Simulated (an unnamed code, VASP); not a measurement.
Cs2GeBr4: results and run times by method

The system is a crystal of composition Cs2GeBr4. A run at the r²SCAN level (7 atoms, 8×8×8 k mesh) finished in 85 min in VASP, with 1 MPI rank on an Intel Xeon (Emerald Rapids).

Cell: 7 atoms, space group I4/mmm, edges of 9.923 Å, angles of 147.3°, 147.3° and 47°, 40.66 Å³ per atom. Single points with forces and stress, computed with VASP 6.6.1. Settings: an 8×8×8 k mesh; no spin polarisation.

Method  Basis                          Gap (eV)  Pressure (GPa)  Largest force (eV/Å)  Wall time  Hardware
PBE     PAW (Br, Cs_sv, Ge_d), 500 eV  1.38      0.0             0.001                 23 min     1 MPI rank, AMD EPYC (Zen 5)
r²SCAN  PAW (Br, Cs_sv, Ge_d), 550 eV  1.54      −0.6            0.064                 85 min     1 MPI rank, Intel Xeon (Emerald Rapids)

No ratio is drawn from the two times, since the runs differ in hardware and settings. The time of r²SCAN includes a first step with PBE, which took 23 min.

Starting cell: 7 atoms, space group I4/mmm, edges of 9.651 Å, angles of 147.2°, 147.2° and 47.1°, 37.64 Å³ per atom. Relaxation of cell and atoms, computed with the unnamed code. Settings: plane waves to 500 eV with PAW; a 6×6×6 k mesh; no spin polarisation; r²SCAN+rVV10. Result: relaxed volume 38.02 Å³/atom, gap 1.31 eV.

Each step of the r²SCAN run was launched with:
    mpirun -np 1 vasp_std > vasp.out

Each time is the wall time of a single run on a host shared with other jobs, which makes it rough. The unnamed code was a development build of December 2026. Gaps are read on the k mesh, which can miss the band edges. The results hold for the settings shown, and need not be converged.
